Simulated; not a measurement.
# How long does CCSD(T) take for AgO?

AgO has 2 atoms, and is taken here with a charge of +1 and with spin multiplicity 1. A run at the CCSD(T)/def2-QZVPP level (145 basis functions) needed 4.3 s, on one NVIDIA H100 GPU and 2 threads of an AMD EPYC 7R13 (Zen 3). Every run below took under five minutes.

Neighbour distances: Ag–O 1.96 Å. Single points, run with an electronic-structure code. Settings: def2-SVP (45 functions); core potential. Each run used 1 thread of an AMD EPYC.

| Method | Energy (hartree) | Correlation energy (hartree) | Wall time | Notes |
| --- | --- | --- | --- | --- |
| PBE | −221.58461 | – | 26 s | unrestricted |
| r²SCAN | −221.66522 | – | 41 s | unrestricted |
| HF | −220.51065 | – | 3.1 s | unrestricted |
| B3LYP | −221.69910 | – | 18 s | unrestricted |
| PBE0 | −221.56531 | – | 9.5 s | unrestricted |
| ωB97M-V | −221.55688 | – | 27 s | unrestricted |
| PBE-QIDH | −221.32743 | – | 11 s | 5 frozen orbitals; unrestricted |
| RPA@PBE | −220.98812 | −0.55360 | 30 s | 5 frozen orbitals; unrestricted |
| CCSD(T) | −220.81012 | −0.38649 | 5.5 s | 5 frozen orbitals |
| CCSDT(Q) | −220.82080 | −0.39716 | 83 s | 5 frozen orbitals |

With matching settings and hardware, CCSDT(Q) took about 15 times as long as CCSD(T). ⟨S²⟩ of the unrestricted determinant reaches 1.01, against 0.00 for a pure spin state. CCSDT(Q) lies 10.68 millihartree below CCSD(T).

Another geometry was used too. Neighbour distances: Ag–O 2.00 Å. Single points, computed with an electronic-structure code. Settings: def2-QZVPP (145 functions); core potential. Each run used one NVIDIA H100 GPU and 2 threads of an AMD EPYC 7R13 (Zen 3).

| Method | Energy (hartree) | Correlation energy (hartree) | Wall time | Notes |
| --- | --- | --- | --- | --- |
| PBE | −221.72325 | – | 13 s | unrestricted |
| B97M-V | −221.75268 | – | 22 s | unrestricted |
| PBE0 | −221.70318 | – | 4.0 s | unrestricted |
| B2PLYP | −221.58429 | – | 4.8 s | 5 frozen orbitals; unrestricted |
| CCSD(T) | −221.17414 | −0.61091 | 4.3 s | 5 frozen orbitals |

No ratio to PBE is drawn for the higher levels, because of different settings or searches for a lower state. ⟨S²⟩ of the unrestricted determinant reaches 1.01, against 0.00 for a pure spin state.

Another geometry was used too. Neighbour distances: Ag–O 2.25 Å. Single points, run with an electronic-structure code. Settings: def2-SVP (45 functions); core potential. Each run used 1 thread of an AMD EPYC.

| Method | Energy (hartree) | Correlation energy (hartree) | Wall time | Notes |
| --- | --- | --- | --- | --- |
| PBE | −221.58201 | – | 42 s | unrestricted |
| MP2 | −220.78306 | −0.33492 | 3.4 s | 5 frozen orbitals |

No cost ratio is given, since the runs differ in settings. ⟨S²⟩ of the unrestricted determinant reaches 1.00, against 0.00 for a pure spin state. A busy host probably lengthened the run of PBE.

The CCSD(T)/def2-QZVPP run was launched with `dft run in.yaml --threads 2 --pin off --events-out ev --progress --plain --max-ram 16896MiB --backend cuda --devices 0, --max-vram 18GiB`.

Times are wall-clock times, each measured once on a shared host, where other jobs can slow it. Other jobs may have used the GPU too. The program was a development build of December 2026, and later builds may differ in speed. Unless noted, its times include a search for a lower state from other starts. The results hold for the settings shown, and need not be converged.
